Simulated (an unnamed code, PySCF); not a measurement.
# The cost of calculations on CH4AlFSe

CH4AlFSe (SMILES C[Se][AlH][F]) has 8 atoms, and is taken here as neutral and with spin multiplicity 1. A run at the CCSD(T)/def2-SVP level (98 basis functions) finished in the unnamed code, on 2 threads of an Arm Neoverse V2.

Neighbour distances include: Al–Se 2.29 Å, C–Se 1.97 Å, Al–F 1.65 Å, Al–H 1.58 Å. Single points, run with PySCF 2.14.0. Each one ran with 1 thread of an Intel Xeon at 2.5 GHz (Skylake/Cascade Lake).

| Method | Basis | Energy (hartree) | Correlation energy (hartree) | HOMO–LUMO gap (eV) | Dipole (D) | Wall time | Notes |
| --- | --- | --- | --- | --- | --- | --- | --- |
| SVWN5 | pcseg-2 (193 functions) | −2779.10563 | – | 4.23 | 2.71 | 6.1 min | also forces |
| TPSS | cc-pVDZ (93 functions) | −2784.38273 | – | 4.56 | 2.52 | 99 s | also forces |
| HF | def2-SVP (98 functions) | −2781.02475 | – | 11.46 | 2.72 | 28 s | also forces |
| B3LYP | 6-31G* (92 functions) | −2784.19395 | – | 5.75 | 2.51 | 76 s | Cartesian functions; also forces |
| PBE0 | def2-SVP (98 functions) | −2783.42110 | – | 6.23 | 2.48 | 67 s | also forces |
| B2PLYP | 6-31G** (98 functions) | −2783.50051 | – | – | – | 45 s | 16 frozen orbitals |
| MP2 | def2-SVPD (140 functions) | −2781.69514 | −0.65560 | – | – | 2.4 min | 16 frozen orbitals; also forces |

On like hardware and at like settings, PBE0/def2-SVP took about 2.4 times as long as HF/def2-SVP. No ratio to HF/def2-SVP is drawn for B3LYP/6-31G*, B2PLYP/6-31G** or MP2/def2-SVPD, since the runs differ in settings.

Another geometry was used too. Neighbour distances include: Al–Se 2.30 Å, C–Se 2.00 Å, Al–F 1.68 Å, Al–H 1.57 Å. Single points, run with the unnamed code. Each run used 2 threads of an Arm Neoverse V2.

| Method | Basis | Energy (hartree) | Correlation energy (hartree) | HOMO–LUMO gap (eV) | Dipole (D) | Notes |
| --- | --- | --- | --- | --- | --- | --- |
| PBE0 | def2-TZVPD (213 functions) | −2783.97487 | – | 6.10 | 0.75 | also forces |
| MP2 | def2-TZVPP (208 functions) | −2782.36155 | −0.77812 | – | – | 16 frozen orbitals |
| CCSD(T) | def2-SVP (98 functions) | −2781.69696 | −0.67136 | – | – | 16 frozen orbitals |

No ratio to PBE0/def2-TZVPD is drawn for MP2/def2-TZVPP or CCSD(T)/def2-SVP, since the runs differ in settings.

The CCSD(T)/def2-SVP run was launched with `dft run input.yaml --threads 2 --pin off --max-ram 4350MiB --events-out events.jsonl --progress --plain --runs-dir runs`.

Times are wall-clock times, each measured once on a host shared with other jobs, which makes it rough. The unnamed code was a development build of December 2026. The results hold for the settings shown, and need not be converged.
